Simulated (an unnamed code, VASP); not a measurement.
# How long does r²SCAN take for RbAlH4?

The system is a crystal of composition RbAlH4. A relaxation of cell and atoms at the r²SCAN+rVV10 level (6 atoms, 4×4×8 k mesh) finished in 30 s in the unnamed code, on 2 threads of an Arm Neoverse V1.

Starting cell: 6 atoms, space group Cmmm, edges of 5.386, 5.386 and 3.058 Å, angles of 90°, 90° and 90.9°, 14.79 Å³ per atom. Relaxation of cell and atoms, run with the unnamed code. Settings: plane waves to 500 eV with PAW; a 4×4×8 k mesh; no spin polarisation. r²SCAN+rVV10 took 30 s on 2 threads of an Arm Neoverse V1. Result: relaxed volume 14.76 Å³/atom, gap 2.58 eV.

Starting cell: 6 atoms, space group Cmmm, edges of 4.885, 4.885 and 5.236 Å, angles of 90°, 90° and 120.1°, 18.02 Å³ per atom. Relaxation of cell and atoms, computed with VASP 6.6.1. Settings: plane waves to 500 eV with PAW (Al, H, Rb_sv); a 4×4×4 k mesh; no spin polarisation; PBE with 1 MPI rank on an AMD EPYC (Zen 5). Result: relaxed volume 16.62 Å³/atom, no gap.

The r²SCAN+rVV10 run was launched with `dft run input.yaml --threads 2 --pin off --max-ram 2211MiB --backend cpu --events-out ev --progress --plain --runs-dir out`.

Each time is the wall time of a single run on a host shared with other jobs, which makes it rough. The unnamed code was a development build of December 2026, and later builds may differ in speed. Gaps are read on the k mesh, which can miss the band edges. The results hold for the settings shown, and need not be converged.
